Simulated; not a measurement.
# Timings for C4H6BNS: r²SCAN, CCSD(T) and more

C4H6BNS (SMILES Bc1sccc1N) has 13 atoms, and is taken here as neutral and with spin multiplicity 1. A run at the CCSD(T)/def2-SVP level (132 basis functions) took 22 s, on 2 threads of an Intel Xeon Platinum 8375C (Ice Lake). Every run below took under a minute.

Neighbour distances include: C–S 1.71 to 1.77 Å, C–N 1.36 Å, C–C 1.37 to 1.43 Å, B–C 1.50 Å. Single points, run with an electronic-structure code. Each run used 2 threads of an Intel Xeon Platinum 8375C (Ice Lake).

| Method | Basis | Energy (hartree) | Correlation energy (hartree) | Wall time | Notes |
| --- | --- | --- | --- | --- | --- |
| MP2 | def2-TZVPP (312 functions) | −632.82664 | −1.11764 | 11 s | 11 frozen orbitals |
| CCSD(T) | def2-SVP (132 functions) | −632.30231 | −0.99460 | 22 s | 11 frozen orbitals |

No ratio is drawn from the two times, since the runs differ in settings.

Another geometry was used too. Neighbour distances include: C–S 1.71 to 1.76 Å, C–N 1.37 Å, C–C 1.36 to 1.42 Å, B–C 1.51 Å. Single point, run with an electronic-structure code. Settings: def2-SVP (132 functions); no search from other starts. r²SCAN-D4 took 2.3 s on 2 threads of an Intel Xeon Platinum 8375C (Ice Lake). Result: energy −633.35622 hartree, HOMO–LUMO gap 3.08 eV.

The CCSD(T)/def2-SVP run was launched with `dft run input.yaml --threads 2 --pin off --max-ram 5220MiB --events-out events.jsonl --progress --plain --runs-dir runs`.

Times are wall-clock times, each measured once on a host shared with other jobs, which makes it rough. The times of the program are those of a development build of December 2026. Unless noted, its times include a search for a lower state from other starts. Results belong to these settings; their convergence is not shown here.
